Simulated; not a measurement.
What PBE and r²SCAN cost for KAlF4

The system is a crystal of composition KAlF4. A relaxation of cell and atoms at the r²SCAN level (12 atoms, 6×6×4 k mesh) finished in 4.0 min, on 1 thread of an Arm Neoverse V1. Every run below took under five minutes.

Starting cell: 12 atoms, space group P4/mbm, edges of 5.124, 5.124 and 6.288 Å, angles of 90°, 13.76 Å³ per atom. Relaxations of cell and atoms, run with an electronic-structure code. Settings: a 6×6×4 k mesh; no spin polarisation. Each one ran with 1 thread of an Arm Neoverse V1.

Method  Basis        Relaxed volume (Å³/atom)  Gap (eV)  Wall time
PBE     PAW, 420 eV  13.80                     6.93      49 s
r²SCAN  PAW, 500 eV  12.98                     8.18      4.0 min

No cost ratio is given, since the runs differ in settings.

The r²SCAN run was launched with:
    dft run input.yaml --threads 1 --pin off --max-ram 2560MiB --backend cpu --events-out ev --progress --plain --runs-dir out

Times are wall-clock times, each measured once on a host shared with other jobs, which makes it rough. The program was a development build of December 2026, and later builds may differ in speed. Gaps are read on the k mesh, which can miss the band edges. The results hold for the settings shown, and need not be converged.
